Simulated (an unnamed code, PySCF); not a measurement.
# How long does PBE0 take for C2H9PSi?

C2H9PSi (SMILES CC[SiH2]P) has 13 atoms, and is taken here as neutral and with spin multiplicity 1. An NMR calculation at the PBE0/pcSseg-1 level (127 basis functions) needed 14 s in PySCF, on 1 thread of an Arm Neoverse V1.

Neighbour distances include: Si–P 2.24 Å, Si–C 1.90 Å, C–C 1.52 Å, P–H 1.38 Å. NMR calculations, computed with PySCF 2.14.0 (with in-house routines). Settings: density fitting. Hardware for each run: 1 thread of an Arm Neoverse V1.
- PBE (cc-pVTZ, 254 functions): 33 s; mean C shielding 173.0 ppm, mean H shielding 29.79 ppm, HOMO–LUMO gap 5.91 eV
- PBE0 (pcSseg-1, 127 functions; also field gradients and fields on a grid): 14 s; mean C shielding 175.8 ppm, mean H shielding 29.94 ppm, HOMO–LUMO gap 7.94 eV

No ratio is drawn from the two times, since the runs differ in settings.

Neighbour distances at the start include: Si–P 2.17 Å, Si–C 1.85 Å, C–C 1.46 Å, P–H 1.36 to 1.48 Å. Geometry optimisation, run with the unnamed code. Settings: STO-3G (37 functions); no search from other starts; r²SCAN-D4. Result: energy −704.24446 hartree, dipole 0.52 D.

The r²SCAN-D4/STO-3G run was launched with `dft run input.yaml --threads 1 --pin off --max-ram 2048MiB --backend cpu --events-out ev --progress --plain --runs-dir out`.

Times are wall-clock times, each measured once on a shared host, where other jobs can slow it. The unnamed code was a development build of December 2026. The results hold for the settings shown, and need not be converged.
